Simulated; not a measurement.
SeS3: results and run times by method

SeS3 has 4 atoms, and is taken here as neutral and with spin multiplicity 1. A run at the PBE0-D4/def2-TZVPD level (195 basis functions) needed 3.6 s, on 2 threads of an Intel Xeon 6975P-C (Granite Rapids), building on an earlier run. Every run below took under ten seconds.

Neighbour distances: Se–S 2.13 to 2.32 Å, S–S 2.01 Å. Single points, run with an electronic-structure code. Settings: def2-TZVPD (195 functions); no search from other starts; started from an earlier run. Each one ran with 2 threads of an Intel Xeon 6975P-C (Granite Rapids).

Method     Energy (hartree)  HOMO–LUMO gap (eV)  Wall time
PBE-D4     −3595.32781       0.70                1.9 s
r²SCAN-D4  −3596.07978       0.76                3.9 s
PBE0-D4    −3595.45825       1.76                3.6 s

No ratio to PBE-D4 is drawn for r²SCAN-D4 or PBE0-D4, because of a start from an earlier run.

The PBE0-D4 run was launched with:
    dft run in.yaml --threads 2 --pin off --events-out ev --progress --plain --max-ram 4352MiB

Times are wall-clock times, each measured once on a shared host, where other jobs can slow it. The times of the program are those of a development build of December 2026. Results belong to these settings; their convergence is not shown here.
